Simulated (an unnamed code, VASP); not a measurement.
# The cost of calculations on GeSi3

The system is a crystal of composition GeSi3. A relaxation of cell and atoms at the r²SCAN level (8 atoms, 10×6×6 k mesh) took 3.0 min in the unnamed code, on 1 thread of an Intel Xeon 6975P-C (Granite Rapids).

Starting cell: 8 atoms, space group Pmm2, edges of 3.873, 6.408 and 6.708 Å, angles of 90°, 20.81 Å³ per atom. Relaxation of cell and atoms, computed with the unnamed code. Settings: plane waves to 500 eV with PAW; a 10×6×6 k mesh; no spin polarisation. r²SCAN took 3.0 min on 1 thread of an Intel Xeon 6975P-C (Granite Rapids). Result: relaxed volume 20.73 Å³/atom, gap 0.40 eV.

Another cell: 8 atoms, space group Pmm2, edges of 3.897, 6.434 and 6.752 Å, angles of 90°, 21.16 Å³ per atom. Single point with forces and stress, computed with VASP 6.6.1. Settings: plane waves to 520 eV with PAW (Ge_d, Si); a 10×6×6 k mesh; no spin polarisation; PBE. Result: gap 0.23 eV, pressure −0.1 GPa, largest force 0.008 eV/Å.

The r²SCAN run was launched with `dft run input.yaml --threads 1 --pin off --max-ram 2560MiB --backend cpu --events-out ev --progress --plain --runs-dir out`.

Times are wall-clock times, each measured once on a shared host, where other jobs can slow it. The unnamed code was a development build of December 2026, and later builds may differ in speed. Gaps are read on the k mesh, which can miss the band edges. The results hold for the settings shown, and need not be converged.
